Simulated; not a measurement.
# How long does r²SCAN take for MnBiS2Br?

The system is a crystal of composition MnBiS2Br. A run at the r²SCAN level (10 atoms, 8×8×4 k mesh) took 13 min, on 2 threads of an Arm Neoverse N1.

Cell: 10 atoms, space group C2/m, edges of 3.943, 6.682 and 9.528 Å, angles of 91.4°, 90° and 107.2°, 23.98 Å³ per atom. Single points with forces, populations and fields on a grid, computed with an electronic-structure code. Settings: plane waves to 500 eV with PAW; an 8×8×4 k mesh; spin-polarised. Each run used 2 threads of an Arm Neoverse N1.
- PBEsol (started from an earlier run; also DOS): 3.1 min; gap 1.03 eV, largest force 0.172 eV/Å
- r²SCAN (also stress and Bader charges): 13 min; gap 1.71 eV, pressure −0.7 GPa, largest force 0.206 eV/Å

No ratio is drawn from the two times, since the runs differ in settings. The gap is 0.68 eV wider with r²SCAN than with PBEsol.

The r²SCAN run was launched with `dft run input.yaml --threads 2 --pin off --max-ram 4096MiB --backend cpu --events-out ev --progress --plain --runs-dir out`.

Times are wall-clock times, each measured once on a host shared with other jobs, which makes it rough. The times of the program are those of a development build of December 2026. With spin, its times can include a search for a lower state. Gaps are read on the k mesh, which can miss the band edges. Results belong to these settings; their convergence is not shown here.
